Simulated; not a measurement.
What B97M-V and r²SCANh cost for CH7GaOSi

CH7GaOSi has 11 atoms, and is taken here with a charge of +1 and with spin multiplicity 2. A run at the r²SCANh/def2-TZVPP level (250 basis functions) took 14 s, on 2 threads of an Arm Neoverse V1. Every run below took under five minutes.

Neighbour distances include: Ga–Si 2.42 Å, Si–O 1.66 Å, Si–C 1.87 Å, Ga–H 1.58 Å. Single points, run with an electronic-structure code. Settings: def2-TZVPP (250 functions). Hardware for each run: 2 threads of an Arm Neoverse V1.

Method   Energy (hartree)  Wall time  Notes
B97M-V   −2331.18395       61 s       restricted open-shell; also forces
r²SCANh  −2331.52266       14 s       unrestricted; no search from other starts; density fitting

No cost ratio is given, since the runs differ in settings.

The r²SCANh run was launched with:
    dft run in.yaml --threads 2 --pin off --events-out ev --progress --plain --max-ram 4352MiB

Each time is the wall time of a single run on a shared host, where other jobs can slow it. The program was a development build of December 2026, and later builds may differ in speed. Unless noted, its times include a search for a lower state from other starts. The results hold for the settings shown, and need not be converged.
